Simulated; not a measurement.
# CH7AlBN at 11 levels of theory: results, times and hardware

CH7AlBN has 11 atoms, and is taken here as neutral and with spin multiplicity 1. A run at the CCSD(T)/def2-TZVPP level (233 basis functions) finished in 7.2 min, on 2 threads of an Arm Neoverse V1.

Neighbour distances include: Al–B 2.10 Å, C–N 1.36 Å, B–C 1.47 Å, Al–H 1.59 Å. Single points, run with an electronic-structure code. Each one ran with 2 threads of an Arm Neoverse V1.

| Method | Basis | Energy (hartree) | Correlation energy (hartree) | HOMO–LUMO gap (eV) | Dipole (D) | Wall time | Notes |
| --- | --- | --- | --- | --- | --- | --- | --- |
| BLYP-D4 | def2-TZVPP (233 functions) | −364.32883 | – | 3.34 | – | 3.0 s |  |
| revPBE-D4 | def2-TZVPP (233 functions) | −364.30561 | – | 3.41 | – | 2.9 s |  |
| B97M-V | def2-TZVPP (233 functions) | −364.32153 | – | 3.79 | – | 14 s |  |
| r²SCAN-D4 | def2-TZVPP (233 functions) | −364.26974 | – | 3.83 | 3.08 | 7.0 s | also forces |
| HSE06-D4 | def2-TZVPP (233 functions) | −364.09429 | – | 4.33 | – | 4.3 s |  |
| PBE0-D4 | def2-TZVPP (233 functions) | −364.10838 | – | 5.09 | – | 3.8 s |  |
| r²SCAN0-D4 | def2-TZVPP (233 functions) | −364.25165 | – | 5.39 | – | 7.0 s |  |
| B2PLYP | def2-TZVPP (233 functions) | −364.13694 | – | – | – | 7.5 s | 8 frozen orbitals |
| MP2 | def2-QZVPP (451 functions) | −363.64266 | −0.62790 | – | – | 30 s | 8 frozen orbitals |
| RPA@PBE | def2-TZVPP (233 functions) | −363.98468 | −1.02893 | – | – | 7.5 s | 8 frozen orbitals |
| CCSD(T) | def2-TZVPP (233 functions) | −363.65997 | −0.65853 | – | – | 7.2 min | 8 frozen orbitals |

At the same numerical settings on the same kind of machine, B2PLYP/def2-TZVPP took about 2.5 times as long as BLYP-D4/def2-TZVPP, RPA@PBE/def2-TZVPP about 2.5 times and CCSD(T)/def2-TZVPP about 150 times. No ratio to BLYP-D4/def2-TZVPP is drawn for r²SCAN-D4/def2-TZVPP or MP2/def2-QZVPP, since the runs differ in settings.

The CCSD(T)/def2-TZVPP run was launched with `dft run in.yaml --threads 2 --pin off --events-out ev --progress --plain --max-ram 4352MiB`.

Times are wall-clock times, each measured once on a host shared with other jobs, which makes it rough. The times of the program are those of a development build of December 2026. Unless noted, its times include a search for a lower state from other starts. Results belong to these settings; their convergence is not shown here.
